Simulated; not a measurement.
# Cd4Te3Se at 2 levels of theory: results, times and hardware

The system is a crystal of composition Cd4Te3Se. A run at the r²SCAN level (16 atoms, 6×6×6 k mesh) needed 8.8 min, on 4 threads of an Arm Neoverse N1.

Cell: 16 atoms, space group Amm2, edges of 9.036, 9.033 and 9.033 Å, angles of 60.1°, 60° and 60°, 32.59 Å³ per atom. Single points with forces, stress and bands on a path, computed with an electronic-structure code. Settings: a 6×6×6 k mesh; no spin polarisation. Hardware for each run: 4 threads of an Arm Neoverse N1.
- PBEsol (plane waves to 420 eV with PAW): 15 min; gap 0.34 eV, pressure 0.0 GPa, largest force 0.003 eV/Å
- r²SCAN (plane waves to 500 eV with PAW): 8.8 min; gap 0.90 eV, pressure 1.4 GPa, largest force 0.022 eV/Å

No ratio is drawn from the two times, since the runs differ in settings.

The r²SCAN run was launched with `dft run input.yaml --threads 4 --pin off --max-ram 10240MiB --backend cpu --events-out ev --progress --plain --runs-dir out`.

Each time is the wall time of a single run on a host shared with other jobs, which makes it rough. The program was a development build of December 2026, and later builds may differ in speed. Gaps are read on the k mesh, which can miss the band edges. The results hold for the settings shown, and need not be converged.
